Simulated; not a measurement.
CH7InN2 at 8 levels of theory: results, times and hardware

CH7InN2 (SMILES N[CH2][InH][NH2]) has 11 atoms, and is taken here as neutral and with spin multiplicity 1. A run at the CCSD(T)/def2-TZVPP level (241 basis functions) took 2.6 min, on 4 threads of an Arm Neoverse V1. Every run below took under five minutes.

Neighbour distances include: In–N 2.02 Å, In–C 2.18 Å, C–N 1.46 Å, In–H 1.72 Å. Single points, run with an electronic-structure code. Settings: core potential. Each run used 4 threads of an Arm Neoverse V1.

Method     Basis                       Energy (hartree)  Correlation energy (hartree)  HOMO–LUMO gap (eV)  Dipole (D)  Wall time  Notes
PBE-D4     def2-TZVPP (241 functions)  −341.81363        –                             3.30                0.68        2.4 s      also forces
r²SCAN-D4  def2-TZVPP (241 functions)  −341.98143        –                             3.77                0.57        4.4 s      also forces
B3LYP-D4   def2-TZVPP (241 functions)  −342.08389        –                             4.70                0.48        4.2 s      also forces
PBE0-D4    def2-TZVPP (241 functions)  −341.82317        –                             5.15                –           2.7 s
ωB97X-V    def2-TZVPP (241 functions)  −341.92858        –                             9.09                –           7.5 s
B2PLYP     def2-TZVPP (241 functions)  −341.65447        –                             –                   –           5.5 s      7 frozen orbitals
MP2        def2-QZVPP (463 functions)  −341.23148        −1.14118                      –                   –           18 s       7 frozen orbitals
CCSD(T)    def2-TZVPP (241 functions)  −341.04891        −0.96798                      –                   –           2.6 min    7 frozen orbitals

At the same numerical settings on the same kind of machine, r²SCAN-D4/def2-TZVPP took about 1.9 times as long as PBE-D4/def2-TZVPP, and B3LYP-D4/def2-TZVPP about 1.8 times. No ratio to PBE-D4/def2-TZVPP is drawn for the other higher levels, since the runs differ in settings.

The CCSD(T)/def2-TZVPP run was launched with:
    dft run in.yaml --threads 4 --pin off --events-out ev --progress --plain --max-ram 10444MiB

Each time is the wall time of a single run on a shared host, where other jobs can slow it. The times of the program are those of a development build of December 2026. Unless noted, its times include a search for a lower state from other starts. The results hold for the settings shown, and need not be converged.
